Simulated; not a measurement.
# CrBr5: results and run times by method

CrBr5 has 6 atoms, and is taken here with a charge of +1 and with spin multiplicity 1. A run at the PBE0-D4/def2-TZVP level (285 basis functions) needed 50 s, on 4 threads of an Arm Neoverse V1. Every run below took under a minute.

Neighbour distances: Br–Br 2.88 Å, Cr–Br 2.29 to 2.62 Å. Single points, computed with an electronic-structure code. Settings: def2-TZVP (285 functions); no search from other starts. Each one ran with 4 threads of an Arm Neoverse V1.
- LDA (started from an earlier run): 12 s; energy −13895.07864 hartree
- PBE-D4 (started from an earlier run): 24 s; energy −13912.94517 hartree
- PBE0-D4: 50 s; energy −13913.28041 hartree, HOMO–LUMO gap 1.37 eV

No ratio to PBE-D4 is drawn for PBE0-D4, since the runs differ in settings.

The PBE0-D4 run was launched with `dft run in.yaml --threads 4 --pin off --events-out ev --progress --plain --max-ram 4787MiB`.

Times are wall-clock times, each measured once on a shared host, where other jobs can slow it. The program was a development build of December 2026, and later builds may differ in speed. The results hold for the settings shown, and need not be converged.
